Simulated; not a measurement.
# B12P12H32 at 2 levels of theory: results, times and hardware

B12P12H32 has 56 atoms, and is taken here as neutral and with spin multiplicity 3, which need not be its ground state. A run at the PBE0-D4/def2-SVP level (544 basis functions) finished in 14 s, on one NVIDIA H100 GPU and 2 threads of an AMD EPYC 7R13 (Zen 3). Every run below took under a minute.

Neighbour distances: B–P 1.94 to 1.99 Å, P–H 1.41 to 1.43 Å, B–H 1.21 to 1.23 Å. Single points, run with an electronic-structure code. Settings: def2-SVP (544 functions); unrestricted; no search from other starts; density fitting. Each run used one NVIDIA H100 GPU and 2 threads of an AMD EPYC 7R13 (Zen 3).

| Method | Energy (hartree) | Wall time | Notes |
| --- | --- | --- | --- |
| PBE-D4 | −4410.13711 | 11 s | started from an earlier run |
| PBE0-D4 | −4410.60674 | 14 s |  |

No cost ratio is given, since the runs differ in settings.

The PBE0-D4 run was launched with `dft run in.yaml --threads 2 --pin off --events-out ev --progress --plain --max-ram 32768MiB --backend cuda --devices 0, --max-vram 18GiB`.

Times are wall-clock times, each measured once on a shared host, where other jobs can slow it. Other jobs may have used the GPU too. The times of the program are those of a development build of December 2026. Results belong to these settings; their convergence is not shown here.
